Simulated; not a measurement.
# How long does CCSD(T) take for C4H11Sb?

C4H11Sb (SMILES [CH3][SbH][CH](C)C) has 16 atoms, and is taken here as neutral and with spin multiplicity 1. A run at the CCSD(T)/def2-SVP level (137 basis functions) needed 44 s, on 2 threads of an Arm Neoverse V2. Every run below took under a minute.

Neighbour distances: C–Sb 2.18 to 2.22 Å, C–C 1.52 Å, Sb–H 1.72 Å, C–H 1.10 to 1.11 Å. Single points, computed with an electronic-structure code. Settings: core potential. Hardware for each run: 2 threads of an Arm Neoverse V2.
- MP2 (def2-TZVPP, 328 functions; 8 frozen orbitals): 12 s; energy −398.25417 hartree, correlation energy −1.07852 hartree
- CCSD(T) (def2-SVP, 137 functions; 8 frozen orbitals): 44 s; energy −397.80326 hartree, correlation energy −0.81066 hartree

No ratio is drawn from the two times, since the runs differ in settings.

Another geometry was used too. Neighbour distances: C–Sb 2.17 to 2.20 Å, C–C 1.51 to 1.52 Å, Sb–H 1.72 Å, C–H 1.08 to 1.09 Å. Single point, run with an electronic-structure code. Settings: def2-SVP (137 functions); no search from other starts; core potential. r²SCAN-D4 took 2.9 s on 2 threads of an Arm Neoverse V2. Result: energy −399.14975 hartree.

The CCSD(T)/def2-SVP run was launched with `dft run input.yaml --threads 2 --pin off --max-ram 4350MiB --events-out events.jsonl --progress --plain --runs-dir runs`.

Times are wall-clock times, each measured once on a shared host, where other jobs can slow it. The times of the program are those of a development build of December 2026. Unless noted, its times include a search for a lower state from other starts. The results hold for the settings shown, and need not be converged.
